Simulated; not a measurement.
# The cost of calculations on C3H9ClMoO3S

C3H9ClMoO3S (SMILES C[O][Mo](=[S])([Cl])([O]C)[O]C) has 18 atoms, and is taken here as neutral and with spin multiplicity 1. A run at the CCSD(T)/def2-TZVPP level (452 basis functions) needed 55 s, on one NVIDIA H100 GPU and 4 threads of an AMD EPYC 7R13 (Zen 3). Every run below took under a minute.

Neighbour distances include: Mo–Cl 2.33 Å, Mo–S 2.09 Å, Mo–O 1.85 to 1.89 Å, C–O 1.39 to 1.40 Å. Single points, computed with an electronic-structure code. Settings: core potential. Hardware for each run: one NVIDIA H100 GPU and 4 threads of an AMD EPYC 7R13 (Zen 3).

| Method | Basis | Energy (hartree) | Correlation energy (hartree) | HOMO–LUMO gap (eV) | Dipole (D) | Wall time | Notes |
| --- | --- | --- | --- | --- | --- | --- | --- |
| BLYP-D4 | def2-TZVPP (452 functions) | −1272.28455 | – | 2.63 | – | 4.2 s |  |
| revPBE-D4 | def2-TZVPP (452 functions) | −1272.20404 | – | 2.66 | – | 3.6 s |  |
| B97M-V | def2-TZVPP (452 functions) | −1272.07504 | – | 2.99 | – | 7.0 s |  |
| r²SCAN-D4 | def2-TZVPP (452 functions) | −1272.16836 | – | 2.92 | 3.89 | 6.0 s | also forces |
| HSE06-D4 | def2-TZVPP (452 functions) | −1271.62642 | – | 3.80 | – | 4.1 s |  |
| PBE0-D4 | def2-TZVPP (452 functions) | −1271.65949 | – | 4.57 | – | 3.5 s |  |
| r²SCAN0-D4 | def2-TZVPP (452 functions) | −1272.02426 | – | 4.77 | – | 4.0 s |  |
| B2PLYP | def2-TZVPP (452 functions) | −1271.75476 | – | – | – | 6.5 s | 16 frozen orbitals |
| MP2 | def2-QZVPP (833 functions) | −1270.68333 | −2.42363 | – | – | 10 s | 16 frozen orbitals |
| RPA@PBE | def2-TZVPP (452 functions) | −1271.46918 | −3.40139 | – | – | 8.5 s | 16 frozen orbitals |
| CCSD(T) | def2-TZVPP (452 functions) | −1270.55999 | −2.34631 | – | – | 55 s | 16 frozen orbitals |

No ratio to BLYP-D4/def2-TZVPP is drawn for the higher levels, because of different settings or a GPU on a shared host.

The CCSD(T)/def2-TZVPP run was launched with `dft run in.yaml --threads 4 --pin off --events-out ev --progress --plain --max-ram 66560MiB --backend cuda --devices 0, --max-vram 37GiB`.

Times are wall-clock times, each measured once on a shared host, where other jobs can slow it. Other jobs may have used the GPU too. The program was a development build of December 2026, and later builds may differ in speed. Unless noted, its times include a search for a lower state from other starts. The results hold for the settings shown, and need not be converged.
